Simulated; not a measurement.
# How long does CCSD(T) take for GaAlSiH3O?

GaAlSiH3O has 7 atoms, and is taken here as neutral and with spin multiplicity 2. A run at the CCSD(T)/def2-SVP level (97 basis functions) took 12 s, on 2 threads of an Intel Xeon 6975P-C (Granite Rapids).

Neighbour distances include: Ga–Si 2.35 Å, Ga–Al 2.49 Å, Al–Si 2.72 Å, Si–O 1.67 Å. Single points, computed with an electronic-structure code. Settings: unrestricted. Hardware for each run: 2 threads of an Intel Xeon 6975P-C (Granite Rapids).
- MP2 (def2-TZVPP, 205 functions; 20 frozen orbitals): 13 s; energy −2531.42782 hartree, correlation energy −0.63747 hartree
- CCSD(T) (def2-SVP, 97 functions; 20 frozen orbitals): 12 s; energy −2530.83025 hartree, correlation energy −0.57909 hartree

No ratio is drawn from the two times, since the runs differ in settings.

The CCSD(T)/def2-SVP run was launched with `dft run input.yaml --threads 2 --pin off --max-ram 4350MiB --events-out events.jsonl --progress --plain --runs-dir runs`.

Times are wall-clock times, each measured once on a shared host, where other jobs can slow it. The program was a development build of December 2026, and later builds may differ in speed. Unless noted, its times include a search for a lower state from other starts. Results belong to these settings; their convergence is not shown here.
